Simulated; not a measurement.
# BaIn3 at 2 levels of theory: results, times and hardware

The system is a crystal of composition BaIn3. A run at the r²SCAN level (4 atoms, 8×8×8 k mesh) took 19 s, on 1 thread of an Intel Xeon Platinum 8259CL (Cascade Lake). Every run below took under a minute.

Starting cell: 4 atoms, space group Fm-3m, edges of 5.614 Å, angles of 60°, 31.28 Å³ per atom. Relaxation of cell and atoms, computed with an electronic-structure code. Settings: plane waves to 420 eV with PAW; an 8×8×8 k mesh; no spin polarisation. PBE took 25 s on 1 thread of an Intel Xeon Platinum 8259CL (Cascade Lake). Result: relaxed volume 31.39 Å³/atom, no gap.

Another cell: 4 atoms, space group Fm-3m, edges of 5.621 Å, angles of 60°, 31.39 Å³ per atom. Single point with forces and stress, run with an electronic-structure code. Settings: plane waves to 500 eV with PAW; an 8×8×8 k mesh; no spin polarisation. r²SCAN took 19 s on 1 thread of an Intel Xeon Platinum 8259CL (Cascade Lake). Result: no gap, pressure −0.8 GPa.

The r²SCAN run was launched with `dft run input.yaml --threads 1 --pin off --max-ram 2560MiB --backend cpu --events-out ev --progress --plain --runs-dir out`.

Each time is the wall time of a single run on a host shared with other jobs, which makes it rough. The program was a development build of December 2026, and later builds may differ in speed. Results belong to these settings; their convergence is not shown here.
